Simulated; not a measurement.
# How long does CCSD(T) take for CH4OSi?

CH4OSi has 7 atoms, and is taken here as neutral and with spin multiplicity 1. A run at the CCSD(T)/def2-TZVPP level (160 basis functions) finished in 22 s, on 4 threads of an Intel Xeon at 2.5 GHz. Every run below took under a minute.

Neighbour distances: Si–O 1.80 Å, C–O 1.24 Å, Si–H 1.51 to 1.52 Å, C–H 1.09 Å. The geometry need not be a minimum. Single points, computed with an electronic-structure code. Each one ran with 4 threads of an Intel Xeon at 2.5 GHz.

| Method | Basis | Energy (hartree) | Correlation energy (hartree) | HOMO–LUMO gap (eV) | Wall time | Notes |
| --- | --- | --- | --- | --- | --- | --- |
| BLYP-D4 | def2-TZVPP (160 functions) | −405.18828 | – | – | 2.8 s |  |
| PBE-D4 | def2-TZVPP (160 functions) | −404.92575 | – | – | 2.4 s |  |
| B97M-V | def2-TZVPP (160 functions) | −405.10612 | – | – | 6.0 s |  |
| r²SCAN-D4 | def2-TZVPP (160 functions) | −405.11148 | – | – | 3.2 s |  |
| B3LYP-D4 | def2-TZVPP (160 functions) | −405.23539 | – | – | 2.8 s |  |
| PBE0-D4 | def2-TZVPP (160 functions) | −404.94609 | – | 2.85 | 3.3 s |  |
| ωB97M-V | def2-TZVPP (160 functions) | −405.12507 | – | – | 6.0 s |  |
| B2PLYP | def2-TZVPP (160 functions) | −404.99079 | – | – | 6.5 s | 7 frozen orbitals |
| MP2 | def2-QZVPP (304 functions) | −404.52443 | −0.55611 | – | 19 s | 7 frozen orbitals |
| RPA@PBE | def2-TZVPP (160 functions) | −404.79971 | −0.89878 | – | 10 s | 7 frozen orbitals |
| CCSD(T) | def2-TZVPP (160 functions) | −404.53086 | −0.57704 | – | 22 s | 7 frozen orbitals |

With matching settings and hardware, ωB97M-V/def2-TZVPP took about 2.5 times as long as PBE-D4/def2-TZVPP, B2PLYP/def2-TZVPP about 2.7 times and CCSD(T)/def2-TZVPP about 9.1 times. No ratio to PBE-D4/def2-TZVPP is drawn for MP2/def2-QZVPP or RPA@PBE/def2-TZVPP, because of different settings or possibly different loads on the hosts.

The CCSD(T)/def2-TZVPP run was launched with `dft run in.yaml --threads 4 --pin off --events-out ev --progress --plain --max-ram 9574MiB`.

Times are wall-clock times, each measured once on a shared host, where other jobs can slow it. The program was a development build of December 2026, and later builds may differ in speed. Unless noted, its times include a search for a lower state from other starts. Results belong to these settings; their convergence is not shown here.
